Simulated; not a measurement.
How long does CCSD(T) take for C4H15NSn?

C4H15NSn has 21 atoms, and is taken here as neutral and with spin multiplicity 1. A run at the CCSD(T)/def2-TZVPP level needed 21 s, on one NVIDIA H100 GPU and 2 threads of an AMD EPYC 7R13 (Zen 3). Every run below took under a minute.

Neighbour distances: Sn–N 2.23 Å, Sn–C 2.15 to 2.18 Å, N–H 1.02 to 1.18 Å, C–H 1.10 to 1.11 Å. No bond of normal length joins C3H12NSn and CH3, which come within 1.56 Å. The geometry comes from a search for a transition state. Single points, run with an electronic-structure code. Settings: def2-TZVPP; core potential.

Method     Energy (hartree)  Dipole (D)  Wall time  Hardware                                                 Notes
LDA        −428.17420        2.25        16 s       8 threads, Intel Xeon at 2.5 GHz (Skylake/Cascade Lake)  also forces
PBE-D4     −430.23545        2.24        14 s       8 threads, Intel Xeon at 2.5 GHz (Skylake/Cascade Lake)  also forces
B97M-V     −430.52228        2.31        33 s       8 threads, Intel Xeon at 2.5 GHz (Skylake/Cascade Lake)  also forces
r²SCAN-D4  −430.47941        2.32        26 s       8 threads, Intel Xeon at 2.5 GHz (Skylake/Cascade Lake)  also forces
B3LYP-D4   −430.64333        2.35        30 s       8 threads, Intel Xeon at 2.5 GHz (Skylake/Cascade Lake)  also forces
PBE0-D4    −430.27701        2.35        29 s       8 threads, Intel Xeon at 2.5 GHz (Skylake/Cascade Lake)  also forces
ωB97M-V    −430.33685        2.44        46 s       8 threads, Intel Xeon at 2.5 GHz (Skylake/Cascade Lake)  also forces
B2PLYP     −430.10650        –           29 s       8 threads, Intel Xeon at 2.5 GHz (Skylake/Cascade Lake)
MP2        −429.31617        –           27 s       8 threads, Intel Xeon at 2.5 GHz (Skylake/Cascade Lake)
CCSD(T)    −429.42530        –           21 s       1 × NVIDIA H100 + 2 threads, AMD EPYC 7R13 (Zen 3)

On like hardware and at like settings, r²SCAN-D4 took about 1.8 times as long as PBE-D4, and ωB97M-V about 3.3 times. No ratio to PBE-D4 is drawn for B2PLYP, MP2 or CCSD(T), since the runs differ in hardware or settings.

The MP2 run was launched with:
    dft run input.yaml --threads 8 --pin off --max-ram 18432MiB --backend cpu --events-out ev --progress --plain --runs-dir out

Times are wall-clock times, each measured once on a shared host, where other jobs can slow it. Other jobs may have used the GPU too. The program was a development build of December 2026, and later builds may differ in speed. Unless noted, its times include a search for a lower state from other starts. The results hold for the settings shown, and need not be converged.
